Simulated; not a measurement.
# B4C3 at 2 levels of theory: results, times and hardware

The system is a crystal of composition B4C3. A run at the r²SCAN level (7 atoms, 12×12×12 k mesh) took 41 s, on 1 thread of an Intel Xeon at 2.5 GHz (Skylake/Cascade Lake). Every run below took under five minutes.

Starting cell: 7 atoms, space group R-3m, edges of 7.644 Å, angles of 22.8°, 8.38 Å³ per atom. Relaxation of cell and atoms, computed with an electronic-structure code. Settings: plane waves to 420 eV with PAW; a 6×6×6 k mesh; no spin polarisation. PBE took 71 s on 1 thread of an Intel Xeon at 2.5 GHz (Skylake/Cascade Lake). Result: relaxed volume 7.50 Å³/atom, no gap.

Another cell: 7 atoms, space group R-3m, edges of 7.156 Å, angles of 21.8°, 6.35 Å³ per atom. Single point with forces and stress, computed with an electronic-structure code. Settings: plane waves to 500 eV with PAW; a 12×12×12 k mesh; no spin polarisation. r²SCAN took 41 s on 1 thread of an Intel Xeon at 2.5 GHz (Skylake/Cascade Lake). Result: gap 1.08 eV, pressure −2.2 GPa, largest force 0.153 eV/Å.

The r²SCAN run was launched with `dft run input.yaml --threads 1 --pin off --max-ram 2560MiB --backend cpu --events-out ev --progress --plain --runs-dir out`.

Each time is the wall time of a single run on a shared host, where other jobs can slow it. The times of the program are those of a development build of December 2026. Gaps are read on the k mesh, which can miss the band edges. Results belong to these settings; their convergence is not shown here.
